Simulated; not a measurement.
# Timings for CBF2S: HF and r²SCAN

CBF2S (SMILES F[B-]1=C(F)S1) has 5 atoms, and is taken here with a charge of −1 and with spin multiplicity 1. A run at the r²SCAN-D4/def2-SVPD level (113 basis functions) finished in 1.8 s, on 2 threads of an Arm Neoverse V1. Every run below took under ten seconds.

Neighbour distances include: C–S 1.96 Å, B–S 1.89 Å, C–F 1.38 Å, B–F 1.36 Å. Single points, run with an electronic-structure code. Each run used 2 threads of an Arm Neoverse V1.

| Method | Basis | Energy (hartree) | Wall time | Notes |
| --- | --- | --- | --- | --- |
| r²SCAN-D4 | def2-SVPD (113 functions) | −660.40408 | 1.8 s | no search from other starts |
| HF | STO-3G (29 functions) | −650.83964 | 0.10 s |  |

No ratio is drawn from the two times, since the runs differ in settings.

The r²SCAN-D4/def2-SVPD run was launched with `dft run input.yaml --threads 2 --pin off --max-ram 4350MiB --events-out events.jsonl --progress --plain --runs-dir runs`.

Times are wall-clock times, each measured once on a shared host, where other jobs can slow it. The times of the program are those of a development build of December 2026. Unless noted, its times include a search for a lower state from other starts. Results belong to these settings; their convergence is not shown here.
